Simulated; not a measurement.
The cost of calculations on MgB2H8

The system is a periodic cell of composition MgB2H8. A run at the r²SCAN level (22 atoms, 5×5×5 k mesh) took 64 s, on 1 thread of an Arm Neoverse V2. Every run below took under five minutes.

Cell: 22 atoms, space group I-4m2, edges of 7.698 Å, angles of 115.3°, 115.3° and 98.4°, 15.53 Å³ per atom. Single points with forces, stress, populations and field gradients, run with an electronic-structure code. Settings: a 5×5×5 k mesh; no spin polarisation. Each one ran with 1 thread of an Arm Neoverse V2.

Method  Basis        Gap (eV)  Pressure (GPa)  Largest force (eV/Å)  Wall time  Notes
PBE     PAW, 420 eV  6.58      −0.2            0.080                 34 s       also fields on a grid
r²SCAN  PAW, 500 eV  7.39      −0.8            0.181                 64 s

No cost ratio is given, since the runs differ in settings.

The r²SCAN run was launched with:
    dft run input.yaml --threads 1 --pin off --max-ram 2560MiB --backend cpu --events-out ev --progress --plain --runs-dir out

Times are wall-clock times, each measured once on a shared host, where other jobs can slow it. The program was a development build of December 2026, and later builds may differ in speed. Gaps are read on the k mesh, which can miss the band edges. Results belong to these settings; their convergence is not shown here.
